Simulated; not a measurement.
# RuF: results and run times by method

RuF has 2 atoms, and is taken here with a charge of +1 and with spin multiplicity 5, which need not be its ground state. A run at the CCSD(T)/def2-QZVPP level (145 basis functions) needed 24 s, on one NVIDIA H100 GPU and 2 threads of an AMD EPYC 7R13 (Zen 3). Every run below took under five minutes.

Neighbour distances: Ru–F 1.90 Å. Single points, computed with an electronic-structure code. Settings: unrestricted; core potential.

| Method | Basis | Energy (hartree) | Correlation energy (hartree) | Wall time | Hardware | Notes |
| --- | --- | --- | --- | --- | --- | --- |
| PBE | def2-SVP (45 functions) | −194.20347 | – | 12 s | 1 thread, AMD EPYC |  |
| r²SCAN | def2-SVP (45 functions) | −194.27581 | – | 34 s | 1 thread, AMD EPYC |  |
| HF | def2-SVP (45 functions) | −193.20645 | – | 3.4 s | 1 thread, AMD EPYC |  |
| B3LYP | def2-SVP (45 functions) | −194.30530 | – | 8.5 s | 1 thread, AMD EPYC |  |
| PBE0 | def2-SVP (45 functions) | −194.16991 | – | 9.5 s | 1 thread, AMD EPYC |  |
| ωB97M-V | def2-SVP (45 functions) | −194.16339 | – | 19 s | 1 thread, AMD EPYC |  |
| B2PLYP | def2-SVP (45 functions) | −194.00534 | – | 8.0 s | 1 thread, AMD EPYC | 5 frozen orbitals |
| RPA@PBE | def2-SVP (45 functions) | −193.64510 | −0.50120 | 16 s | 1 thread, AMD EPYC | 5 frozen orbitals |
| CCSD(T) | def2-SVP (45 functions) | −193.51995 | −0.31350 | 28 s | 1 thread, AMD EPYC | 5 frozen orbitals |
| CCSD(T) | def2-QZVPP (145 functions) | −193.83959 | −0.46884 | 24 s | 1 × NVIDIA H100 + 2 threads, AMD EPYC 7R13 (Zen 3) | 5 frozen orbitals |
| CCSDT(Q) | def2-SVP (45 functions) | −193.52263 | −0.31617 | 2.2 min | 1 thread, AMD EPYC | 5 frozen orbitals |

No ratio to PBE/def2-SVP is drawn for the higher levels, because of different hardware or settings or searches for a lower state. CCSDT(Q)/def2-SVP lies 2.68 millihartree below CCSD(T)/def2-SVP.

The CCSD(T)/def2-QZVPP run was launched with `dft run in.yaml --threads 2 --pin off --events-out ev --progress --plain --max-ram 24576MiB --backend cuda --devices 0, --max-vram 18GiB`.

Times are wall-clock times, each measured once on a host shared with other jobs, which makes it rough. Other jobs may have used the GPU too. The times of the program are those of a development build of December 2026. Unless noted, its times include a search for a lower state from other starts. Results belong to these settings; their convergence is not shown here.
